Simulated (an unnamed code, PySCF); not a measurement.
# CH3AlO at 14 levels of theory: results, times and hardware

CH3AlO has 6 atoms, and is taken here as neutral and with spin multiplicity 1. A run at the CCSD(T)/def2-TZVPP level (146 basis functions) finished in 7.5 s in the unnamed code, on 2 threads of an Intel Xeon 6975P-C (Granite Rapids).

Neighbour distances: Al–O 1.68 Å, C–O 1.39 Å, C–H 1.10 Å. Single points, run with the unnamed code. Each one ran with 2 threads of an Intel Xeon 6975P-C (Granite Rapids).

| Method | Basis | Energy (hartree) | Correlation energy (hartree) | HOMO–LUMO gap (eV) | Wall time | Notes |
| --- | --- | --- | --- | --- | --- | --- |
| LDA | def2-TZVPP (146 functions) | −355.68046 | – | – | 0.75 s |  |
| PBE-D4 | def2-TZVPP (146 functions) | −357.37680 | – | – | 1.5 s |  |
| B97M-V | def2-TZVPP (146 functions) | −357.56197 | – | – | 3.0 s |  |
| r²SCAN-D4 | def2-TZVPP (146 functions) | −357.55106 | – | – | 1.7 s |  |
| B3LYP-D4 | def2-TZVPP (146 functions) | −357.68035 | – | – | 1.5 s |  |
| PBE0-D4 | def2-TZVPP (146 functions) | −357.40165 | – | 5.76 | 1.4 s |  |
| ωB97M-V | def2-TZVPP (146 functions) | −357.58833 | – | – | 2.9 s |  |
| B2PLYP | def2-TZVPP (146 functions) | −357.44587 | – | – | 2.3 s | 7 frozen orbitals |
| MP2 | def2-QZVPP (274 functions) | −356.99753 | −0.50353 | – | 7.0 s | 7 frozen orbitals |
| RPA@PBE | def2-TZVPP (146 functions) | −357.22317 | −0.77607 | – | 2.3 s | 7 frozen orbitals |
| CCSD(T) | def2-TZVPP (146 functions) | −356.99263 | −0.51113 | – | 7.5 s | 7 frozen orbitals |

On like hardware and at like settings, B2PLYP/def2-TZVPP took about 0.76 times as long as B97M-V/def2-TZVPP, RPA@PBE/def2-TZVPP about 0.78 times and CCSD(T)/def2-TZVPP about 2.5 times. A ratio under one can come from fewer iterations or a quieter host. No ratio to B97M-V/def2-TZVPP is drawn for B3LYP-D4/def2-TZVPP, PBE0-D4/def2-TZVPP or MP2/def2-QZVPP, because of different settings or possibly different loads on the hosts.

Another geometry was used too. Neighbour distances: Al–O 1.70 Å, C–O 1.38 Å, C–H 1.10 Å. Single points, run with PySCF 2.14.0 (with in-house routines). Settings: ma-def2-TZVP (129 functions); density fitting. Each run used 1 thread of an Arm Neoverse V1.

| Method | Energy (hartree) | HOMO–LUMO gap (eV) | Dipole (D) |
| --- | --- | --- | --- |
| PBE-D3(BJ) | −357.37632 | 4.11 | 0.83 |
| HF | −356.47950 | 9.42 | 0.90 |
| HSE06 | −357.42351 | 4.95 | 0.78 |

The CCSD(T)/def2-TZVPP run was launched with `dft run in.yaml --threads 2 --pin off --events-out ev --progress --plain --max-ram 4352MiB`.

Each time is the wall time of a single run on a host shared with other jobs, which makes it rough. The times of the unnamed code are those of a development build of December 2026. Unless noted, its times include a search for a lower state from other starts. The results hold for the settings shown, and need not be converged.
